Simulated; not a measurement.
# How long does CCSD(T) take for Ga2HO?

Ga2HO has 4 atoms, and is taken here with a charge of +1 and with spin multiplicity 5, which need not be its ground state. A run at the CCSD(T)/cc-pVDZ level (73 basis functions) needed 3.8 min, on 1 thread of an Arm Neoverse N1. Every run below took under five minutes.

Neighbour distances: Ga–Ga 2.47 Å, Ga–O 1.83 Å, Ga–H 1.57 Å. Single points, computed with an electronic-structure code. Settings: cc-pVDZ (73 functions). Each run used 1 thread of an Arm Neoverse N1.

| Method | Energy (hartree) | Correlation energy (hartree) | Wall time | Notes |
| --- | --- | --- | --- | --- |
| HF | −3921.48575 | – | 31 s | unrestricted |
| CCSD(T) | −3921.71130 | −0.23727 | 3.8 min | 29 frozen orbitals; restricted open-shell; also forces |

No ratio is drawn from the two times, since the runs differ in settings. The T1 diagnostic reaches 0.053, so coupled cluster is less dependable here than usual.

The CCSD(T) run was launched with `dft run in.yaml --threads 1 --pin off --events-out ev --progress --plain --max-ram 2393MiB`.

Times are wall-clock times, each measured once on a host shared with other jobs, which makes it rough. The times of the program are those of a development build of December 2026. Unless noted, its times include a search for a lower state from other starts. Results belong to these settings; their convergence is not shown here.
